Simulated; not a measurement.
# VRu3 at 2 levels of theory: results, times and hardware

The system is a crystal of composition VRu3. A run at the r²SCAN level (4 atoms, 15×15×4 k mesh) needed 95 s, on 1 thread of an Arm Neoverse N1. Every run below took under ten minutes.

Cell: 4 atoms, space group P-6m2, edges of 2.726, 2.726 and 8.652 Å, angles of 90°, 90° and 120°, 13.92 Å³ per atom. Single points with forces and stress, run with an electronic-structure code. Settings: no spin polarisation. Each run used 1 thread of an Arm Neoverse N1.

| Method | Basis | k mesh | Gap (eV) | Pressure (GPa) | Largest force (eV/Å) | Wall time | Notes |
| --- | --- | --- | --- | --- | --- | --- | --- |
| PBE | PAW, 420 eV | 18×18×6 | none | −3.3 | 0.202 | 6.5 min | also analysis of states |
| r²SCAN | PAW, 500 eV | 15×15×4 | none | −8.9 | 0.255 | 95 s | also Bader charges and fields on a grid |

No ratio is drawn from the two times, since the runs differ in settings.

The r²SCAN run was launched with `dft run input.yaml --threads 1 --pin off --max-ram 2560MiB --backend cpu --events-out ev --progress --plain --runs-dir out`.

Times are wall-clock times, each measured once on a shared host, where other jobs can slow it. The program was a development build of December 2026, and later builds may differ in speed. Results belong to these settings; their convergence is not shown here.
